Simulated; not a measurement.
C7H8: results and run times by method

C7H8 (SMILES C#CC(C)(C)C#C) has 15 atoms, and is taken here as neutral and with spin multiplicity 1. A run at the CCSD(T)/def2-SVP level (138 basis functions) needed 50 s, on 2 threads of an Arm Neoverse V1. Every run below took under a minute.

Neighbour distances: C–C 1.22 to 1.55 Å, C–H 1.08 to 1.11 Å. Single points, run with an electronic-structure code. Hardware for each run: 2 threads of an Arm Neoverse V1.

Method   Basis                       Energy (hartree)  Correlation energy (hartree)  Wall time  Notes
MP2      def2-TZVPP (329 functions)  −270.82019        −1.12781                      17 s       7 frozen orbitals
CCSD(T)  def2-SVP (138 functions)    −270.42647        −1.03007                      50 s       7 frozen orbitals

No cost ratio is given, since the runs differ in settings.

Another geometry was used too. Neighbour distances: C–C 1.20 to 1.54 Å, C–H 1.05 to 1.09 Å. Single point, computed with an electronic-structure code. Settings: def2-SVP (138 functions); no search from other starts. r²SCAN-D4 took 3.6 s on 2 threads of an Arm Neoverse V1. Result: energy −271.03790 hartree, HOMO–LUMO gap 6.66 eV.

The CCSD(T)/def2-SVP run was launched with:
    dft run input.yaml --threads 2 --pin off --max-ram 5220MiB --events-out events.jsonl --progress --plain --runs-dir runs

Each time is the wall time of a single run on a shared host, where other jobs can slow it. The times of the program are those of a development build of December 2026. Unless noted, its times include a search for a lower state from other starts. The results hold for the settings shown, and need not be converged.
